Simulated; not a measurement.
# CH2FOTe at 2 levels of theory: results, times and hardware

CH2FOTe (SMILES O[Te+]=CF) has 6 atoms, and is taken here with a charge of +1 and with spin multiplicity 1. A run at the r²SCAN-D4/def2-SVP level (78 basis functions) needed 4.5 s, on 1 thread of an Intel Xeon at 2.5 GHz (Skylake/Cascade Lake). Every run below took under ten seconds.

Neighbour distances include: Te–O 1.91 Å, C–Te 2.00 Å, C–F 1.28 Å, O–H 0.97 Å. Single points, run with an electronic-structure code. Each run used 1 thread of an Intel Xeon at 2.5 GHz (Skylake/Cascade Lake).

| Method | Basis | Energy (hartree) | Wall time | Notes |
| --- | --- | --- | --- | --- |
| r²SCAN-D4 | def2-SVP (78 functions) | −481.86403 | 4.5 s | no search from other starts; core potential |
| HF | STO-3G (44 functions) | −6757.28875 | 1.7 s |  |

No ratio is drawn from the two times, since the runs differ in settings.

The r²SCAN-D4/def2-SVP run was launched with `dft run input.yaml --threads 1 --pin off --max-ram 2610MiB --events-out events.jsonl --progress --plain --runs-dir runs`.

Times are wall-clock times, each measured once on a shared host, where other jobs can slow it. The times of the program are those of a development build of December 2026. Unless noted, its times include a search for a lower state from other starts. Results belong to these settings; their convergence is not shown here.
